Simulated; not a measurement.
# The cost of calculations on CH7ClOSi2

CH7ClOSi2 has 12 atoms, and is taken here with a charge of +1 and with spin multiplicity 2. A run at the BCCD(T)/cc-pVDZ level (117 basis functions) took 50 s, on 4 threads of an Arm Neoverse V1.

Neighbour distances include: Si–Cl 2.08 Å, Si–Si 2.34 Å, Si–O 1.64 Å, Si–C 1.86 Å. Single points, run with an electronic-structure code. Settings: unrestricted. Each run used 4 threads of an Arm Neoverse V1.
- HSE06 (def2-SVPD, 174 functions; also forces): 9.0 s; energy −1155.52482 hartree
- BCCD(T) (cc-pVDZ, 117 functions; 17 frozen orbitals; density fitting): 50 s; energy −1154.66908 hartree, correlation energy −0.73832 hartree

No ratio is drawn from the two times, since the runs differ in settings.

The BCCD(T)/cc-pVDZ run was launched with `dft run in.yaml --threads 4 --pin off --events-out ev --progress --plain --max-ram 10444MiB`.

Each time is the wall time of a single run on a shared host, where other jobs can slow it. The program was a development build of December 2026, and later builds may differ in speed. Unless noted, its times include a search for a lower state from other starts. The results hold for the settings shown, and need not be converged.
